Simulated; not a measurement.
# Timings for Sr4Te5: PBE, PBE0 and more

Sr4Te5 has 9 atoms, and is taken here as neutral and with spin multiplicity 1. A run at the PBE0-D4/def2-TZVPD level (427 basis functions) finished in 71 s, on 4 threads of an Arm Neoverse V1.

Neighbour distances: Te–Te 3.42 Å, Sr–Te 3.08 to 3.32 Å, Sr–Sr 3.72 to 4.21 Å. Single points, run with an electronic-structure code. Settings: def2-TZVPD (427 functions); no search from other starts; core potential. Each run used 4 threads of an Arm Neoverse V1.

| Method | Energy (hartree) | HOMO–LUMO gap (eV) | Wall time | Notes |
| --- | --- | --- | --- | --- |
| PBE-D4 | −1463.54789 | 0.23 | 27 s | started from an earlier run |
| PBE0-D4 | −1463.62058 | 1.33 | 71 s |  |
| r²SCAN0-D4 | −1463.95237 | 1.39 | 96 s | started from an earlier run |

No ratio to PBE-D4 is drawn for PBE0-D4 or r²SCAN0-D4, because of different settings or a start from an earlier run.

The PBE0-D4 run was launched with `dft run in.yaml --threads 4 --pin off --events-out ev --progress --plain --max-ram 6963MiB`.

Each time is the wall time of a single run on a shared host, where other jobs can slow it. The times of the program are those of a development build of December 2026. The results hold for the settings shown, and need not be converged.
